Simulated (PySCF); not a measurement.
# The cost of calculations on C4H11NOSi

C4H11NOSi (SMILES C[SiH2]C(=O)N(C)C) has 18 atoms, and is taken here as neutral and with spin multiplicity 1. An NMR calculation at the PBE0/pcSseg-1 level (181 basis functions) finished in 77 s in PySCF, on 1 thread of an Intel Xeon at 2.5 GHz. Every run below took under five minutes.

Neighbour distances include: Si–C 1.87 to 1.94 Å, C–O 1.22 Å, C–N 1.37 to 1.44 Å, Si–H 1.50 Å. NMR calculations, run with PySCF 2.14.0 (with in-house routines). Settings: pcSseg-1 (181 functions); density fitting.

| Method | Mean C shielding (ppm) | Mean H shielding (ppm) | HOMO–LUMO gap (eV) | Wall time | Hardware | Notes |
| --- | --- | --- | --- | --- | --- | --- |
| PBE | 121.8 | 28.70 | 4.47 | 60 s | 1 thread, Arm Neoverse N1 |  |
| PBE0 | 124.1 | 28.72 | 7.00 | 77 s | 1 thread, Intel Xeon at 2.5 GHz | continuum solvent, methanol |

No ratio is drawn from the two times, since the runs differ in hardware and settings.

Each time is the wall time of a single run on a host shared with other jobs, which makes it rough. Results belong to these settings; their convergence is not shown here.
